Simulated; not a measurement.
# What PBE0 and CCSD(T) cost for GeSi2H4F

GeSi2H4F has 8 atoms, and is taken here with a charge of +1 and with spin multiplicity 1. A run at the CCSD(T)/def2-SVP level (102 basis functions) finished in 3.9 s, on 2 threads of an Intel Xeon 6975P-C (Granite Rapids). Every run below took under ten seconds.

Neighbour distances: Ge–Si 2.50 to 2.54 Å, Si–Si 2.60 Å, Si–F 1.61 Å, Si–H 1.48 to 1.77 Å. Single points, computed with an electronic-structure code. Each one ran with 2 threads of an Intel Xeon 6975P-C (Granite Rapids).
- PBE0 (def2-TZVPD, 216 functions; also forces): 4.5 s; energy −2757.43430 hartree, HOMO–LUMO gap 3.55 eV
- MP2 (def2-TZVPP, 219 functions; 20 frozen orbitals): 4.2 s; energy −2755.51999 hartree, correlation energy −0.70086 hartree
- CCSD(T) (def2-SVP, 102 functions; 20 frozen orbitals): 3.9 s; energy −2754.84085 hartree, correlation energy −0.63196 hartree

No ratio to PBE0/def2-TZVPD is drawn for MP2/def2-TZVPP or CCSD(T)/def2-SVP, since the runs differ in settings.

The CCSD(T)/def2-SVP run was launched with `dft run input.yaml --threads 2 --pin off --max-ram 4350MiB --events-out events.jsonl --progress --plain --runs-dir runs`.

Times are wall-clock times, each measured once on a host shared with other jobs, which makes it rough. The times of the program are those of a development build of December 2026. Unless noted, its times include a search for a lower state from other starts. Results belong to these settings; their convergence is not shown here.
